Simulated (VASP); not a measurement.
# SrIn2Te2S2: results and run times by method

The system is a crystal of composition SrIn2Te2S2. A run at the r²SCAN level (7 atoms, 6×6×6 k mesh) took 49 min in VASP, with 1 MPI rank on an AMD EPYC (Zen 5).

Cell: 7 atoms, space group C2/m, edges of 7.080, 7.080 and 7.137 Å, angles of 115.1°, 115.1° and 46°, 32.65 Å³ per atom. Single points with forces and stress, run with VASP 6.6.1. Settings: a 6×6×6 k mesh; no spin polarisation.
- PBE (plane waves to 520 eV with PAW (In_d, S, Sr_sv, Te)): 18 min with 1 MPI rank on an Intel Xeon; gap 1.24 eV, pressure 0.0 GPa, largest force 0.023 eV/Å
- r²SCAN (plane waves to 550 eV with PAW (In_d, S, Sr_sv, Te); also fields on a grid): 49 min with 1 MPI rank on an AMD EPYC (Zen 5); gap 1.58 eV, pressure −1.0 GPa, largest force 0.197 eV/Å

No cost ratio is given, since the runs differ in hardware and settings. The time of r²SCAN includes a first step with PBE, which took 12 min.

Each step of the r²SCAN run was launched with `mpirun -np 1 vasp_std > vasp.out`.

Each time is the wall time of a single run on a host shared with other jobs, which makes it rough. Gaps are read on the k mesh, which can miss the band edges. The results hold for the settings shown, and need not be converged.
